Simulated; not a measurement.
C4H5FO2S: results and run times by method

C4H5FO2S (SMILES O=C(O)C=CSCF) has 13 atoms, and is taken here as neutral and with spin multiplicity 1. A run at the CCSD(T)/def2-SVP level (141 basis functions) needed 40 s, on 4 threads of an Arm Neoverse V1.

Neighbour distances include: C–S 1.74 to 1.82 Å, C–F 1.37 Å, C–O 1.22 to 1.35 Å, C–C 1.35 to 1.46 Å. Single points, computed with an electronic-structure code. Each run used 4 threads of an Arm Neoverse V1.

Method   Basis                       Energy (hartree)  Correlation energy (hartree)  Wall time  Notes
MP2      def2-TZVPP (329 functions)  −802.77327        −1.52875                      14 s       12 frozen orbitals
CCSD(T)  def2-SVP (141 functions)    −801.91339        −1.29385                      40 s       12 frozen orbitals

No ratio is drawn from the two times, since the runs differ in settings.

Another geometry was used too. Neighbour distances include: C–S 1.72 to 1.84 Å, C–F 1.36 Å, C–O 1.22 to 1.34 Å, C–C 1.34 to 1.45 Å. Single point, computed with an electronic-structure code. Settings: def2-SVP (141 functions); no search from other starts. r²SCAN-D4 took 2.1 s on 4 threads of an Arm Neoverse V1. Result: energy −803.24124 hartree.

The CCSD(T)/def2-SVP run was launched with:
    dft run input.yaml --threads 4 --pin off --max-ram 7830MiB --events-out events.jsonl --progress --plain --runs-dir runs

Each time is the wall time of a single run on a shared host, where other jobs can slow it. The program was a development build of December 2026, and later builds may differ in speed. Unless noted, its times include a search for a lower state from other starts. The results hold for the settings shown, and need not be converged.
